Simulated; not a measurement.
What HF and r²SCAN cost for C2H3F2Si

C2H3F2Si (SMILES C=C(F)[SiH]F) has 8 atoms, and is taken here as neutral and with spin multiplicity 2. A run at the r²SCAN-D4/def2-SVP level (89 basis functions) finished in 2.0 s, on 2 threads of an Intel Xeon Platinum 8488C (Sapphire Rapids). Every run below took under ten seconds.

Neighbour distances include: Si–F 1.62 Å, Si–C 1.86 Å, C–F 1.36 Å, C–C 1.33 Å. Single points, computed with an electronic-structure code. Settings: unrestricted. Hardware for each run: 2 threads of an Intel Xeon Platinum 8488C (Sapphire Rapids).

Method     Basis                    Energy (hartree)  Wall time  Notes
r²SCAN-D4  def2-SVP (89 functions)  −566.70345        2.0 s      no search from other starts
HF         STO-3G (32 functions)    −558.16701        0.26 s

No ratio is drawn from the two times, since the runs differ in settings. ⟨S²⟩ of the unrestricted determinant reaches 1.02, against 0.75 for a pure spin state.

The r²SCAN-D4/def2-SVP run was launched with:
    dft run input.yaml --threads 2 --pin off --max-ram 4350MiB --events-out events.jsonl --progress --plain --runs-dir runs

Times are wall-clock times, each measured once on a host shared with other jobs, which makes it rough. The times of the program are those of a development build of December 2026. Unless noted, its times include a search for a lower state from other starts. The results hold for the settings shown, and need not be converged.
